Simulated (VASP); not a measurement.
# SbI2 at 2 levels of theory: results, times and hardware

The system is a periodic cell of composition SbI2. A run at the r²SCAN level (6 atoms, 4×6×4 k mesh) finished in 9.6 min in VASP, with 1 MPI rank on an Intel Xeon Platinum 8488C (Sapphire Rapids).

Cell: 6 atoms, edges of 4.175, 7.590 and 7.506 Å, angles of 93.7°, 73.9° and 106.1°, 36.59 Å³ per atom. Single point with forces, stress and fields on a grid, computed with VASP 6.6.1. Settings: plane waves to 520 eV with PAW (I, Sb); a 6×4×4 k mesh; no spin polarisation. LDA took 3.0 min with 1 MPI rank on an Intel Xeon Platinum 8259CL (Cascade Lake). Result: gap 0.30 eV, pressure 0.1 GPa, largest force 0.036 eV/Å.

Another cell: 6 atoms, edges of 7.506, 4.175 and 7.590 Å, angles of 106.1°, 93.7° and 73.9°, 36.59 Å³ per atom. Single point with forces and stress, computed with VASP 6.6.1. Settings: plane waves to 520 eV with PAW (I, Sb); a 4×6×4 k mesh; no spin polarisation. r²SCAN took 9.6 min with 1 MPI rank on an Intel Xeon Platinum 8488C (Sapphire Rapids). Result: gap 0.57 eV, pressure 2.8 GPa, largest force 0.134 eV/Å.

The time of r²SCAN includes a first step with PBE, which took 2.0 min.

Each step of the r²SCAN run was launched with `mpirun -np 1 vasp_std > vasp.out`.

Each time is the wall time of a single run on a host shared with other jobs, which makes it rough. Gaps are read on the k mesh, which can miss the band edges. Results belong to these settings; their convergence is not shown here.
